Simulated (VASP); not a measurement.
# What PBE and HSE06 cost for IrHg

The system is a crystal of composition IrHg. A run at the HSE06 level (4 atoms, 3×3×4 k mesh) finished in 25 min in VASP, with 1 MPI rank on an Intel Xeon Platinum 8375C (Ice Lake).

Cell: 4 atoms, space group P4/mmm, edges of 4.403, 4.403 and 3.276 Å, angles of 90°, 15.88 Å³ per atom. Single points with forces and stress, run with VASP 6.6.1. Settings: no spin polarisation. Hardware for each run: 1 MPI rank on an Intel Xeon Platinum 8375C (Ice Lake).
- PBE (plane waves to 500 eV with PAW (Hg, Ir); 6×6×8 mesh): 38 s; no gap, pressure 22.6 GPa
- HSE06 (plane waves to 400 eV with PAW (Hg, Ir); 3×3×4 mesh; also fields on a grid): 25 min; no gap, pressure 16.2 GPa

No cost ratio is given, since the runs differ in settings. The time of HSE06 includes a first step with PBE, which took 15 s.

Each step of the HSE06 run was launched with `mpirun -np 1 vasp_std > vasp.out`.

Each time is the wall time of a single run on a shared host, where other jobs can slow it. The 3×3×4 mesh is coarse, and a denser one would cost more. The results hold for the settings shown, and need not be converged.
